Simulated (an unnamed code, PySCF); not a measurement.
C6H5PS: results and run times by method

C6H5PS (SMILES C#Cc1pc(C)cs1) has 13 atoms, and is taken here as neutral and with spin multiplicity 1. A run at the CCSD(T)/def2-SVP level (145 basis functions) needed 27 s in the unnamed code, on 4 threads of an Arm Neoverse V1.

Neighbour distances: C–S 1.71 to 1.74 Å, C–P 1.74 to 1.78 Å, C–C 1.22 to 1.50 Å, C–H 1.07 to 1.10 Å. Single points, computed with the unnamed code. Hardware for each run: 4 threads of an Arm Neoverse V1.

Method   Basis                       Energy (hartree)  Correlation energy (hartree)  Wall time  Notes
MP2      def2-TZVPP (340 functions)  −969.67392        −1.27233                      12 s       16 frozen orbitals
CCSD(T)  def2-SVP (145 functions)    −969.02163        −1.13326                      27 s       16 frozen orbitals

No cost ratio is given, since the runs differ in settings.

Another geometry was used too. Neighbour distances: C–S 1.72 to 1.74 Å, C–P 1.72 to 1.78 Å, C–C 1.20 to 1.50 Å, C–H 1.05 to 1.09 Å. NMR calculation with field gradients, a triplet excitation and fields on a grid, run with PySCF 2.14.0 (with in-house routines). Settings: pcSseg-1 (175 functions); density fitting; PBE0. Result: mean C shielding 71.9 ppm, mean H shielding 27.72 ppm, HOMO–LUMO gap 4.68 eV.

Neighbour distances: C–S 1.72 to 1.74 Å, C–P 1.72 to 1.78 Å, C–C 1.20 to 1.50 Å, C–H 1.05 to 1.09 Å. Single point, run with the unnamed code. Settings: def2-SVP (145 functions); no search from other starts. r²SCAN-D4 took 2.0 s on 4 threads of an Arm Neoverse V1. Result: energy −970.52705 hartree.

The CCSD(T)/def2-SVP run was launched with:
    dft run input.yaml --threads 4 --pin off --max-ram 7830MiB --events-out events.jsonl --progress --plain --runs-dir runs

Times are wall-clock times, each measured once on a shared host, where other jobs can slow it. The unnamed code was a development build of December 2026, and later builds may differ in speed. Unless noted, its times include a search for a lower state from other starts. The results hold for the settings shown, and need not be converged.
